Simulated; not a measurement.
# CH3GeIn at 3 levels of theory: results, times and hardware

CH3GeIn (SMILES [CH2]1[GeH-][In+]1) has 6 atoms, and is taken here as neutral and with spin multiplicity 3, which need not be its ground state. A run at the PBE0/def2-TZVPD level (174 basis functions) finished in 31 s, on 1 thread of an Arm Neoverse V1. Every run below took under a minute.

Neighbour distances include: In–Ge 2.78 Å, In–C 2.52 Å, Ge–C 2.03 Å, Ge–H 1.67 Å. Single points, computed with an electronic-structure code. Settings: unrestricted. Each run used 1 thread of an Arm Neoverse V1.

| Method | Basis | Energy (hartree) | Wall time | Notes |
| --- | --- | --- | --- | --- |
| r²SCAN-D4 | def2-SVP (87 functions) | −2306.72434 | 7.5 s | no search from other starts; core potential |
| HF | STO-3G (53 functions) | −7773.63103 | 4.8 s |  |

No cost ratio is given, since the runs differ in settings.

Another geometry was used too. Neighbour distances include: In–Ge 3.16 Å, In–C 2.60 Å, Ge–C 1.89 Å, Ge–H 1.70 Å. Single point, computed with an electronic-structure code. Settings: def2-TZVPD (174 functions); unrestricted; core potential. PBE0 took 31 s on 1 thread of an Arm Neoverse V1. Result: energy −2306.65219 hartree.

The PBE0/def2-TZVPD run was launched with `dft run input.yaml --threads 1 --pin off --max-ram 2610MiB --events-out events.jsonl --progress --plain --runs-dir runs`.

Times are wall-clock times, each measured once on a host shared with other jobs, which makes it rough. The times of the program are those of a development build of December 2026. Unless noted, its times include a search for a lower state from other starts. The results hold for the settings shown, and need not be converged.
